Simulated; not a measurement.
# How long does CCSD(T) take for B7H6?

B7H6 has 13 atoms, and is taken here as neutral and with spin multiplicity 2. A run at the CCSD(T)/def2-SVP level (128 basis functions) took 40 s, on 4 threads of an Arm Neoverse V2, building on an earlier run.

Neighbour distances: B–B 1.58 to 1.84 Å, B–H 1.19 to 1.34 Å. Single points, run with an electronic-structure code. Settings: unrestricted; no search from other starts; started from an earlier run. Each one ran with 4 threads of an Arm Neoverse V2.

| Method | Basis | Energy (hartree) | Correlation energy (hartree) | Dipole (D) | Wall time | Notes |
| --- | --- | --- | --- | --- | --- | --- |
| PBE-D4 | def2-TZVP (253 functions) | −177.20560 | – | 0.88 | 5.5 s | also forces |
| revPBE-D4 | def2-TZVP (253 functions) | −177.48028 | – | – | 4.8 s |  |
| r²SCAN-D4 | def2-TZVP (253 functions) | −177.37521 | – | – | 10 s |  |
| HF | def2-TZVP (253 functions) | −176.14616 | – | – | 8.0 s |  |
| PBE0-D4 | def2-TZVP (253 functions) | −177.24306 | – | – | 7.0 s |  |
| ωB97M-V | def2-TZVP (253 functions) | −177.36869 | – | – | 21 s |  |
| MP2 | def2-TZVP (253 functions) | −176.86425 | −0.71808 | – | 5.5 s | 7 frozen orbitals |
| CCSD(T) | def2-SVP (128 functions) | −176.67245 | −0.71006 | – | 40 s | 7 frozen orbitals |

No ratio to PBE-D4/def2-TZVP is drawn for the higher levels, since the runs differ in settings.

The CCSD(T)/def2-SVP run was launched with `dft run in.yaml --threads 4 --pin off --events-out ev --progress --plain --max-ram 4787MiB`.

Times are wall-clock times, each measured once on a shared host, where other jobs can slow it. The times of the program are those of a development build of December 2026. Results belong to these settings; their convergence is not shown here.
